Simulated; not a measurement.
Timings for BiSb: PBE and r²SCAN

The system is a crystal of composition BiSb. A relaxation of cell and atoms at the r²SCAN level (6 atoms, 6×6×8 k mesh) finished in 6.3 min, on 1 thread of a virtual AMD Turin (Zen 5).

Starting cell: 6 atoms, space group P6/mmm, edges of 6.593, 6.593 and 5.319 Å, angles of 90°, 90° and 120°, 33.37 Å³ per atom. Relaxations of cell and atoms, computed with an electronic-structure code. Settings: a 6×6×8 k mesh; no spin polarisation.

Method  Basis        Relaxed volume (Å³/atom)  Gap (eV)  Wall time  Hardware
PBE     PAW, 420 eV  36.00                     none      3.6 min    1 thread, Arm Neoverse V2
r²SCAN  PAW, 500 eV  35.65                     none      6.3 min    1 thread, virtual AMD Turin (Zen 5)

No cost ratio is given, since the runs differ in hardware and settings.

The r²SCAN run was launched with:
    dft run input.yaml --threads 1 --pin off --max-ram 3072MiB --backend cpu --events-out ev --progress --plain --runs-dir out

Each time is the wall time of a single run on a shared host, where other jobs can slow it. The times of the program are those of a development build of December 2026. The results hold for the settings shown, and need not be converged.
